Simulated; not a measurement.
# C4HFN2S: results and run times by method

C4HFN2S (SMILES C#Cc1nsnc1F) has 9 atoms, and is taken here as neutral and with spin multiplicity 1. A run at the r²SCAN-D4/def2-SVP level (121 basis functions) took 2.6 s, on 2 threads of an Intel Xeon at 2.7 GHz. Every run below took under ten seconds.

Neighbour distances include: N–S 1.62 Å, C–F 1.32 Å, C–N 1.31 to 1.32 Å, C–C 1.20 to 1.43 Å. Single points, run with an electronic-structure code. Each one ran with 2 threads of an Intel Xeon at 2.7 GHz.
- r²SCAN-D4 (def2-SVP, 121 functions; no search from other starts): 2.6 s; energy −759.85177 hartree
- HF (STO-3G, 45 functions): 0.47 s; energy −748.76539 hartree

No ratio is drawn from the two times, since the runs differ in settings.

The r²SCAN-D4/def2-SVP run was launched with `dft run input.yaml --threads 2 --pin off --max-ram 4350MiB --events-out events.jsonl --progress --plain --runs-dir runs`.

Each time is the wall time of a single run on a shared host, where other jobs can slow it. The program was a development build of December 2026, and later builds may differ in speed. Unless noted, its times include a search for a lower state from other starts. The results hold for the settings shown, and need not be converged.
